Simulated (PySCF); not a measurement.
# The cost of calculations on C3H10GeO3

C3H10GeO3 (SMILES COCOC[O][GeH3]) has 17 atoms, and is taken here as neutral and with spin multiplicity 1. An NMR calculation at the PBE0/pcSseg-0 level (99 basis functions) took 12 s in PySCF, on 1 thread of an Arm Neoverse V1. Every run below took under a minute.

Neighbour distances: Ge–O 1.77 Å, C–O 1.38 to 1.41 Å, Ge–H 1.49 to 1.50 Å, C–H 1.09 to 1.10 Å. NMR calculations, run with PySCF 2.14.0 (with in-house routines). Settings: density fitting. Each run used 1 thread of an Arm Neoverse V1.

| Method | Basis | Mean C shielding (ppm) | Mean H shielding (ppm) | HOMO–LUMO gap (eV) | Wall time | Notes |
| --- | --- | --- | --- | --- | --- | --- |
| PBE0 | pcSseg-0 (99 functions) | 107.2 | 28.30 | 8.62 | 12 s | continuum solvent, water |
| mPW1PW91 | pcSseg-1 (193 functions) | 100.7 | 27.21 | 8.57 | 30 s |  |

No ratio is drawn from the two times, since the runs differ in settings.

Times are wall-clock times, each measured once on a shared host, where other jobs can slow it. Results belong to these settings; their convergence is not shown here.
